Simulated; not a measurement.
# C6H7N3 at 2 levels of theory: results, times and hardware

C6H7N3 (SMILES c1cnc(C2CC2)nn1) has 16 atoms, and is taken here as neutral and with spin multiplicity 1. A run at the r²SCAN-D4/def2-SVP level (161 basis functions) finished in 2.2 s, on 4 threads of an Arm Neoverse V1. Every run below took under ten seconds.

Neighbour distances: N–N 1.30 Å, C–N 1.32 to 1.34 Å, C–C 1.40 to 1.51 Å, C–H 1.08 Å. Single points, computed with an electronic-structure code. Each one ran with 4 threads of an Arm Neoverse V1.
- r²SCAN-D4 (def2-SVP, 161 functions; no search from other starts): 2.2 s; energy −396.51553 hartree
- HF (STO-3G, 52 functions): 0.28 s; energy −389.63276 hartree

No cost ratio is given, since the runs differ in settings.

The r²SCAN-D4/def2-SVP run was launched with `dft run input.yaml --threads 4 --pin off --max-ram 7830MiB --events-out events.jsonl --progress --plain --runs-dir runs`.

Times are wall-clock times, each measured once on a shared host, where other jobs can slow it. The times of the program are those of a development build of December 2026. Unless noted, its times include a search for a lower state from other starts. Results belong to these settings; their convergence is not shown here.
